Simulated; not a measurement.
# ReRh3: results and run times by method

The system is a crystal of composition ReRh3. A relaxation of cell and atoms at the r²SCAN level (8 atoms, 8×8×8 k mesh) finished in 88 s, on 1 thread of a virtual AMD Turin (Zen 5).

Starting cell: 8 atoms, space group Pm-3n, edges of 4.843 Å, angles of 90°, 14.20 Å³ per atom. Relaxations of cell and atoms, computed with an electronic-structure code. Settings: no spin polarisation.

| Method | Basis | k mesh | Relaxed volume (Å³/atom) | Gap (eV) | Wall time | Hardware |
| --- | --- | --- | --- | --- | --- | --- |
| PBE | PAW, 420 eV | 4×4×4 | 14.57 | none | 69 s | 1 thread, AMD EPYC (Zen 3) |
| r²SCAN | PAW, 500 eV | 8×8×8 | 14.24 | none | 88 s | 1 thread, virtual AMD Turin (Zen 5) |

No ratio is drawn from the two times, since the runs differ in hardware and settings.

The r²SCAN run was launched with `dft run input.yaml --threads 1 --pin off --max-ram 3072MiB --backend cpu --events-out ev --progress --plain --runs-dir out`.

Each time is the wall time of a single run on a shared host, where other jobs can slow it. The times of the program are those of a development build of December 2026. Results belong to these settings; their convergence is not shown here.
